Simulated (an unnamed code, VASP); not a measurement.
# How long does r²SCAN take for HfBr2?

The system is a crystal of composition HfBr2. A relaxation of cell and atoms at the r²SCAN level (3 atoms, 9×9×9 k mesh) needed 13 min in VASP, with 1 MPI rank on an Intel Xeon.

Starting cell: 3 atoms, space group Fm-3m, edges of 4.872 Å, angles of 60°, 27.26 Å³ per atom. Relaxation of cell and atoms, run with VASP 6.6.1. Settings: plane waves to 550 eV with PAW (Br, Hf_pv); a 9×9×9 k mesh; no spin polarisation. r²SCAN took 13 min with 1 MPI rank on an Intel Xeon. Result: relaxed volume 24.00 Å³/atom, no gap.

The time of r²SCAN includes a first relaxation with PBE, which took 4.9 min.

Starting cell: 3 atoms, space group Fm-3m, edges of 4.780 Å, angles of 60°, 25.74 Å³ per atom. Relaxation of cell and atoms, computed with the unnamed code. Settings: plane waves to 420 eV with PAW; a 12×12×12 k mesh; no spin polarisation; PBE. Result: relaxed volume 24.46 Å³/atom, no gap.

Each step of the r²SCAN run was launched with `mpirun -np 1 vasp_std > vasp.out`.

Each time is the wall time of a single run on a shared host, where other jobs can slow it. Results belong to these settings; their convergence is not shown here.
